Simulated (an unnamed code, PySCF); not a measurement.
What BLYP and MP2 cost for CH3N

CH3N (SMILES [CH2][NH-]) has 5 atoms, and is taken here with a charge of −1 and with spin multiplicity 2. A run at the MP2/def2-TZVPPD level (125 basis functions) finished in 5.4 s in the unnamed code, on 1 thread of an Intel Xeon Platinum 8488C (Sapphire Rapids).

Neighbour distances: C–N 1.38 Å, N–H 1.02 Å, C–H 1.11 to 1.12 Å. Single points, computed with the unnamed code. Settings: unrestricted. Hardware for each run: 1 thread of an Intel Xeon Platinum 8488C (Sapphire Rapids).

Method   Basis                        Energy (hartree)  Correlation energy (hartree)  Wall time  Notes
PBE0     def2-TZVPD (101 functions)   −94.49875         –                             2.1 s      also forces
MP2      def2-TZVPPD (125 functions)  −94.38318         −0.39217                      5.4 s      2 frozen orbitals
CCSD(T)  def2-SVPD (64 functions)     −94.24966         −0.36636                      3.3 s      2 frozen orbitals

No ratio to PBE0/def2-TZVPD is drawn for MP2/def2-TZVPPD or CCSD(T)/def2-SVPD, since the runs differ in settings. The highest filled level lies above zero in at least one run, where the extra charge is then held only by the finite basis.

Another geometry was used too. Neighbour distances: C–N 1.26 Å, N–H 1.02 Å, C–H 1.09 to 1.10 Å. Single points, computed with the unnamed code. Settings: unrestricted.

Method       Basis                       Energy (hartree)  Wall time  Hardware                                       Notes
BLYP-D3(BJ)  ANO-RCC-VDZ (24 functions)  −94.56794         0.81 s     1 thread, Intel Xeon 6975P-C (Granite Rapids)  low accuracy setting
B97M-V       def2-QZVP (204 functions)   −94.59596         24 s       1 thread, Arm Neoverse V1

No ratio is drawn from the two times, since the runs differ in hardware and settings. The highest filled level lies above zero in at least one run, where the extra charge is then held only by the finite basis.

Another geometry was used too. Neighbour distances: C–N 1.27 Å, N–H 1.02 Å, C–H 1.10 to 1.11 Å. Single points, computed with PySCF 2.14.0 (with in-house routines). Settings: unrestricted. Each run used 1 thread of an Arm Neoverse V2.

Method       Basis                            Energy (hartree)  Correlation energy (hartree)  Notes
HF           jun-cc-pV(T+d)Z (120 functions)  −94.00990         –                             density fitting
PBE0-D3(BJ)  ma-def2-TZVP (88 functions)      −94.52319         –                             density fitting
MP2          jun-cc-pV(T+d)Z (120 functions)  −94.38845         −0.37855                      2 frozen orbitals

No ratio to HF/jun-cc-pV(T+d)Z is drawn for PBE0-D3(BJ)/ma-def2-TZVP or MP2/jun-cc-pV(T+d)Z, since the runs differ in settings. The highest filled level lies above zero in at least one run, where the extra charge is then held only by the finite basis.

The MP2/def2-TZVPPD run was launched with:
    dft run input.yaml --threads 1 --pin off --max-ram 2610MiB --events-out events.jsonl --progress --plain --runs-dir runs

Each time is the wall time of a single run on a shared host, where other jobs can slow it. The unnamed code was a development build of December 2026, and later builds may differ in speed. Unless noted, its times include a search for a lower state from other starts. Results belong to these settings; their convergence is not shown here.
